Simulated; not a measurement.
Sc4As3: results and run times by method

The system is a crystal of composition Sc4As3. A run at the r²SCAN level (14 atoms, 6×6×6 k mesh) finished in 50 s, on 1 thread of an Intel Xeon 6975P-C (Granite Rapids).

Cell: 14 atoms, space group I-43d, edges of 7.083 Å, angles of 109.5°, 19.54 Å³ per atom. Single points with forces and stress, run with an electronic-structure code. Settings: no spin polarisation. Each run used 1 thread of an Intel Xeon 6975P-C (Granite Rapids).

Method  Basis        k mesh  Gap (eV)  Pressure (GPa)  Largest force (eV/Å)  Wall time
PBE     PAW, 420 eV  4×4×4   none      0.1             0.002                 9.9 s
r²SCAN  PAW, 500 eV  6×6×6   none      −0.8            0.041                 50 s

No ratio is drawn from the two times, since the runs differ in settings.

The r²SCAN run was launched with:
    dft run input.yaml --threads 1 --pin off --max-ram 2560MiB --backend cpu --events-out ev --progress --plain --runs-dir out

Each time is the wall time of a single run on a shared host, where other jobs can slow it. The times of the program are those of a development build of December 2026. Results belong to these settings; their convergence is not shown here.
